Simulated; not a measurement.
The cost of calculations on W16CSe32O

The system is a slab of composition W16CSe32O. A run at the HSE06-D3(BJ) level (50 atoms, 1×1×1 k mesh) finished in 6.6 min, on 8 threads of an Arm Neoverse V1. Every run below took under ten minutes.

Cell: 50 atoms, edges of 13.128, 13.128 and 18.840 Å, angles of 90°, 90° and 120°. Single points, run with an electronic-structure code. Settings: a 1×1×1 k mesh; no spin polarisation.

Method        Basis        Gap (eV)  Largest force (eV/Å)  Wall time  Hardware                                            Notes
PBE           PAW, 420 eV  2.31      0.114                 2.8 s      1 × NVIDIA H100 + 4 threads, AMD EPYC 7R13 (Zen 3)  also forces
r²SCAN        PAW, 500 eV  2.47      1.101                 5.9 s      1 × NVIDIA H100 + 4 threads, AMD EPYC 7R13 (Zen 3)  also forces
HSE06-D3(BJ)  PAW, 420 eV  2.92      –                     6.6 min    8 threads, Arm Neoverse V1
HSE06-D3(BJ)  PAW, 420 eV  2.92      –                     17 s       1 × NVIDIA H100 + 4 threads, AMD EPYC 7R13 (Zen 3)

No ratio to PBE is drawn for r²SCAN, HSE06-D3(BJ) (CPU) or HSE06-D3(BJ) (GPU), since the runs differ in hardware or settings. The gap is 0.61 eV wider with HSE06-D3(BJ) (CPU) than with PBE.

The HSE06-D3(BJ) (CPU) run was launched with:
    dft run input.yaml --threads 8 --pin off --max-ram 15360MiB --backend cpu --events-out ev --progress --plain --runs-dir out

Times are wall-clock times, each measured once on a shared host, where other jobs can slow it. Other jobs may have used the GPU too. The program was a development build of December 2026, and later builds may differ in speed. Gaps lie between the cell's highest filled and lowest empty level on the k mesh. The results hold for the settings shown, and need not be converged.
